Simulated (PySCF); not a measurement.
# C6H6FP: results and run times by method

C6H6FP (SMILES Cc1cccc(F)p1) has 14 atoms, and is taken here as neutral and with spin multiplicity 1. An NMR calculation at the PBE0/pcSseg-1 level (173 basis functions) took 16 s in PySCF, on 1 thread of an Arm Neoverse V2.

Neighbour distances: C–P 1.75 Å, C–F 1.34 Å, C–C 1.38 to 1.51 Å, C–H 1.09 to 1.10 Å. NMR calculations, computed with PySCF 2.14.0 (with in-house routines). Settings: pcSseg-1 (173 functions); density fitting. Each one ran with 1 thread of an Arm Neoverse V2.

| Method | Mean C shielding (ppm) | Mean H shielding (ppm) | HOMO–LUMO gap (eV) | Wall time | Notes |
| --- | --- | --- | --- | --- | --- |
| PBE0 | 47.7 | 25.86 | 5.53 | 16 s | continuum solvent, dimethylsulfoxide |
| ωB97X-D | 47.3 | 26.24 | 8.88 | 22 s |  |

No cost ratio is given, since the runs differ in settings.

Each time is the wall time of a single run on a host shared with other jobs, which makes it rough. The results hold for the settings shown, and need not be converged.
